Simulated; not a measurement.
# C2H5BSi: results and run times by method

C2H5BSi has 9 atoms, and is taken here as neutral and with spin multiplicity 1. A run at the CCSD(T)/def2-TZVPP level (205 basis functions) took 81 s, on 2 threads of an Arm Neoverse V1. Every run below took under five minutes.

Neighbour distances include: Si–C 1.79 to 2.06 Å, B–Si 2.01 Å, C–C 1.36 Å, B–C 1.63 Å. Single points, run with an electronic-structure code. Settings: def2-TZVPP (205 functions). Each one ran with 2 threads of an Arm Neoverse V1.
- PBE-D4: 3.5 s; energy −393.22576 hartree
- r²SCAN-D4: 7.0 s; energy −393.42524 hartree
- B3LYP-D4: 4.3 s; energy −393.55546 hartree
- PBE0-D4: 4.9 s; energy −393.26602 hartree, HOMO–LUMO gap 5.31 eV
- ωB97M-V: 14 s; energy −393.44056 hartree
- CCSD(T) (8 frozen orbitals): 81 s; energy −392.81938 hartree, correlation energy −0.61572 hartree

On like hardware and at like settings, r²SCAN-D4 took about 2.0 times as long as PBE-D4, ωB97M-V about 3.9 times and CCSD(T) about 23 times.

The CCSD(T) run was launched with `dft run in.yaml --threads 2 --pin off --events-out ev --progress --plain --max-ram 4352MiB`.

Each time is the wall time of a single run on a host shared with other jobs, which makes it rough. The program was a development build of December 2026, and later builds may differ in speed. Unless noted, its times include a search for a lower state from other starts. The results hold for the settings shown, and need not be converged.
